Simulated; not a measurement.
# The cost of calculations on GaAlSi2H3Cl

GaAlSi2H3Cl has 8 atoms, and is taken here as neutral and with spin multiplicity 1. A run at the r²SCAN-D4/def2-SVP level (119 basis functions) finished in 2.9 s, on 2 threads of an Intel Xeon Platinum 8259CL (Cascade Lake). Every run below took under ten seconds.

Neighbour distances include: Ga–Cl 2.52 Å, Ga–Si 2.88 Å, Al–Cl 2.21 Å, Si–Si 2.33 Å. Single points, run with an electronic-structure code. Hardware for each run: 2 threads of an Intel Xeon Platinum 8259CL (Cascade Lake).

| Method | Basis | Energy (hartree) | HOMO–LUMO gap (eV) | Wall time | Notes |
| --- | --- | --- | --- | --- | --- |
| r²SCAN-D4 | def2-SVP (119 functions) | −3207.48988 | 1.43 | 2.9 s | no search from other starts |
| HF | STO-3G (57 functions) | −3167.31296 | – | 3.6 s |  |

No cost ratio is given, since the runs differ in settings.

The r²SCAN-D4/def2-SVP run was launched with `dft run input.yaml --threads 2 --pin off --max-ram 4350MiB --events-out events.jsonl --progress --plain --runs-dir runs`.

Each time is the wall time of a single run on a shared host, where other jobs can slow it. The times of the program are those of a development build of December 2026. Unless noted, its times include a search for a lower state from other starts. Results belong to these settings; their convergence is not shown here.
